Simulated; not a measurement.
# What PBE and CCSD(T) cost for Si3O4

Si3O4 has 7 atoms, and is taken here with a charge of −1 and with spin multiplicity 2. A run at the CCSD(T)/def2-SVPD level (164 basis functions) took 3.7 min, on 4 threads of an Intel Xeon at 2.5 GHz, building on an earlier run.

Neighbour distances: Si–Si 2.35 Å, Si–O 1.56 to 1.72 Å. Single points, computed with an electronic-structure code. Settings: unrestricted; no search from other starts; started from an earlier run. Hardware for each run: 4 threads of an Intel Xeon at 2.5 GHz.

| Method | Basis | Energy (hartree) | Correlation energy (hartree) | Wall time | Notes |
| --- | --- | --- | --- | --- | --- |
| PBE-D4 | def2-TZVPD (289 functions) | −1169.08337 | – | 14 s | also forces |
| r²SCAN-D4 | def2-TZVPD (289 functions) | −1169.59340 | – | 26 s |  |
| HF | def2-TZVPD (289 functions) | −1166.63918 | – | 48 s |  |
| PBE0-D4 | def2-TZVPD (289 functions) | −1169.12652 | – | 33 s |  |
| r²SCAN0-D4 | def2-TZVPD (289 functions) | −1169.51683 | – | 44 s |  |
| PBE-QIDH | def2-TZVPD (289 functions) | −1168.81330 | – | 39 s | 19 frozen orbitals |
| MP2 | def2-TZVPD (289 functions) | −1167.89733 | −1.25813 | 28 s | 19 frozen orbitals |
| CCSD(T) | def2-SVPD (164 functions) | −1167.05731 | −1.09965 | 3.7 min | 19 frozen orbitals |

No ratio to PBE-D4/def2-TZVPD is drawn for the higher levels, since the runs differ in settings.

The CCSD(T)/def2-SVPD run was launched with `dft run in.yaml --threads 4 --pin off --events-out ev --progress --plain --max-ram 4787MiB`.

Each time is the wall time of a single run on a shared host, where other jobs can slow it. The times of the program are those of a development build of December 2026. Results belong to these settings; their convergence is not shown here.
